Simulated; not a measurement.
Timings for C2F2N: r²SCAN, CCSD(T) and more

C2F2N (SMILES [C+]#[N+][C-](F)F) has 5 atoms, and is taken here with a charge of +1 and with spin multiplicity 1. A run at the CCSD(T)/def2-TZVPP level (155 basis functions) finished in 57 s, on 1 thread of an AMD EPYC (Zen 3). Every run below took under a minute.

Neighbour distances: C–F 1.25 Å, C–N 1.21 to 1.30 Å. Single points, computed with an electronic-structure code. Each one ran with 1 thread of an AMD EPYC (Zen 3).

Method   Basis                       Energy (hartree)  Correlation energy (hartree)  HOMO–LUMO gap (eV)  Wall time  Notes
PBE0     def2-TZVPD (191 functions)  −329.99448        –                             5.67                17 s       also forces
CCSD(T)  def2-TZVPP (155 functions)  −329.77104        −0.97680                      –                   57 s       5 frozen orbitals

No ratio is drawn from the two times, since the runs differ in settings.

Another geometry was used too. Neighbour distances: C–F 1.25 Å, C–N 1.18 to 1.31 Å. Single point, computed with an electronic-structure code. Settings: def2-SVP (70 functions); no search from other starts. r²SCAN-D4 took 4.5 s on 1 thread of an AMD EPYC (Zen 3). Result: energy −329.78482 hartree.

A busy host probably lengthened the run of r²SCAN-D4.

The CCSD(T)/def2-TZVPP run was launched with:
    dft run input.yaml --threads 1 --pin off --max-ram 2610MiB --events-out events.jsonl --progress --plain --runs-dir runs

Each time is the wall time of a single run on a host shared with other jobs, which makes it rough. The times of the program are those of a development build of December 2026. Unless noted, its times include a search for a lower state from other starts. Results belong to these settings; their convergence is not shown here.
